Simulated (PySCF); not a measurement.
# C6H10O at 2 levels of theory: results, times and hardware

C6H10O (SMILES CCC1CC=CO1) has 17 atoms, and is taken here as neutral and with spin multiplicity 1. An NMR calculation at the PBE0/pcSseg-1 level (169 basis functions) needed 24 s in PySCF, on 1 thread of an Arm Neoverse V1.

Neighbour distances: C–O 1.36 to 1.44 Å, C–C 1.32 to 1.55 Å, C–H 1.07 to 1.10 Å. NMR calculations, run with PySCF 2.14.0 (with in-house routines). Settings: density fitting. Each one ran with 1 thread of an Arm Neoverse V1.

| Method | Basis | Mean C shielding (ppm) | Mean H shielding (ppm) | HOMO–LUMO gap (eV) | Wall time | Notes |
| --- | --- | --- | --- | --- | --- | --- |
| B97-2 | 6-311G** (186 functions) | 119.6 | 29.43 | 6.77 | 32 s | also fields on a grid |
| PBE0 | pcSseg-1 (169 functions) | 115.2 | 28.99 | 7.06 | 24 s | also field gradients |

No ratio is drawn from the two times, since the runs differ in settings.

Each time is the wall time of a single run on a host shared with other jobs, which makes it rough. The results hold for the settings shown, and need not be converged.
